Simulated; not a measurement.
How long does MP2 take for C2H7BO?

C2H7BO has 11 atoms, and is taken here with a charge of +1 and with spin multiplicity 2. A run at the MP2/def2-QZVPP level (438 basis functions) finished in 3.1 min, on 4 threads of an Arm Neoverse V1.

Neighbour distances include: C–O 1.42 Å, B–O 1.34 Å, C–C 1.51 Å, C–H 1.09 to 1.10 Å. Single points, computed with an electronic-structure code. Settings: unrestricted. Hardware for each run: 4 threads of an Arm Neoverse V1.

Method     Basis                       Energy (hartree)  Correlation energy (hartree)  Wall time  Notes
PBE-D4     def2-TZVPP (222 functions)  −179.96930        –                             5.5 s
r²SCAN-D4  def2-TZVPP (222 functions)  −180.09413        –                             11 s
B3LYP-D4   def2-TZVPP (222 functions)  −180.21590        –                             7.5 s
PBE0-D4    def2-TZVPP (222 functions)  −179.97699        –                             7.5 s
ωB97M-V    def2-TZVPP (222 functions)  −180.09475        –                             35 s
B2PLYP     def2-TZVPP (222 functions)  −180.03214        –                             19 s       4 frozen orbitals
MP2        def2-TZVPP (222 functions)  −179.70529        −0.62904                      31 s       4 frozen orbitals
MP2        def2-QZVPP (438 functions)  −179.75889        −0.67347                      3.1 min    4 frozen orbitals

No ratio to PBE-D4/def2-TZVPP is drawn for the higher levels, because of different settings or searches for a lower state.

The MP2/def2-QZVPP run was launched with:
    dft run in.yaml --threads 4 --pin off --events-out ev --progress --plain --max-ram 10444MiB

Times are wall-clock times, each measured once on a shared host, where other jobs can slow it. The times of the program are those of a development build of December 2026. Unless noted, its times include a search for a lower state from other starts. Results belong to these settings; their convergence is not shown here.
